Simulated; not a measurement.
# What HF and r²SCAN cost for AlSbH5Te

AlSbH5Te has 8 atoms, and is taken here as neutral and with spin multiplicity 2. A run at the r²SCAN-D4/def2-SVP level (95 basis functions) took 5.1 s, on 2 threads of an Arm Neoverse V1. Every run below took under a minute.

Neighbour distances: Sb–Te 2.64 Å, Al–Te 2.73 Å, Al–Sb 3.04 Å, Al–H 1.55 to 1.62 Å. No bond of normal length joins AlSbH3Te, H and H, which come within 0.80 Å. Single points, computed with an electronic-structure code. Settings: unrestricted. Each one ran with 2 threads of an Arm Neoverse V1.
- r²SCAN-D4 (def2-SVP, 95 functions; no search from other starts; core potential): 5.1 s; energy −753.75408 hartree
- HF (STO-3G, 68 functions): 13 s; energy −13040.35615 hartree

No cost ratio is given, since the runs differ in settings. ⟨S²⟩ of the unrestricted determinant reaches 1.53, against 0.75 for a pure spin state.

The r²SCAN-D4/def2-SVP run was launched with `dft run input.yaml --threads 2 --pin off --max-ram 4350MiB --events-out events.jsonl --progress --plain --runs-dir runs`.

Times are wall-clock times, each measured once on a shared host, where other jobs can slow it. The times of the program are those of a development build of December 2026. Unless noted, its times include a search for a lower state from other starts. Results belong to these settings; their convergence is not shown here.
